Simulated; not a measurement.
# YNi: results and run times by method

The system is a periodic cell of composition YNi. A run at the r²SCAN level (8 atoms, 5×4×3 k mesh) needed 29 s, on 2 threads of an Intel Xeon Platinum 8259CL (Cascade Lake). Every run below took under five minutes.

Cell: 8 atoms, edges of 4.114, 5.501 and 7.140 Å, angles of 90°, 20.20 Å³ per atom. Single points with forces and stress, computed with an electronic-structure code.

| Method | Basis | k mesh | Gap (eV) | Pressure (GPa) | Largest force (eV/Å) | Wall time | Hardware | Notes |
| --- | --- | --- | --- | --- | --- | --- | --- | --- |
| PBE | PAW, 420 eV | 4×4×4 | none | 0.4 | 0.157 | 12 s | 4 threads, Intel Xeon 6975P-C (Granite Rapids) | spin-polarised; also populations |
| PBEsol | PAW, 420 eV | 10×8×6 | none | −3.5 | 0.164 | 2.1 min | 1 thread, Arm Neoverse V2 | no spin polarisation; also populations |
| r²SCAN | PAW (an earlier set), 500 eV | 5×4×3 | none | −0.7 | 0.180 | 29 s | 2 threads, Intel Xeon Platinum 8259CL (Cascade Lake) | no spin polarisation |

No ratio to PBE is drawn for r²SCAN, since the runs differ in hardware and settings.

The r²SCAN run was launched with `dft run input.yaml --threads 2 --pin off --max-ram 5632MiB --backend cpu --events-out ev --progress --plain --runs-dir out`.

Each time is the wall time of a single run on a shared host, where other jobs can slow it. The program was a development build of December 2026, and later builds may differ in speed. Some runs may not have reached the lowest state. The results hold for the settings shown, and need not be converged.
